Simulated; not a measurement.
# What HF and r²SCAN cost for InGeH5OF

InGeH5OF has 9 atoms, and is taken here with a charge of +1 and with spin multiplicity 1. A run at the r²SCAN-D4/def2-SVP level (111 basis functions) needed 3.6 s, on 2 threads of an AMD EPYC 7R43 (Zen 3).

Neighbour distances: In–O 2.48 Å, Ge–F 1.97 Å, Ge–H 1.65 Å, O–H 0.96 Å. No bond of normal length joins GeHF, InH2O, H and H, which come within 0.82 Å. Single points, run with an electronic-structure code. Each one ran with 2 threads of an AMD EPYC 7R43 (Zen 3).
- r²SCAN-D4 (def2-SVP, 111 functions; no search from other starts; core potential): 3.6 s; energy −2444.57565 hartree, HOMO–LUMO gap 2.97 eV
- HF (STO-3G, 60 functions): 1.3 s; energy −7909.16716 hartree

No ratio is drawn from the two times, since the runs differ in settings.

The r²SCAN-D4/def2-SVP run was launched with `dft run input.yaml --threads 2 --pin off --max-ram 4350MiB --events-out events.jsonl --progress --plain --runs-dir runs`.

Each time is the wall time of a single run on a shared host, where other jobs can slow it. The times of the program are those of a development build of December 2026. Unless noted, its times include a search for a lower state from other starts. The results hold for the settings shown, and need not be converged.
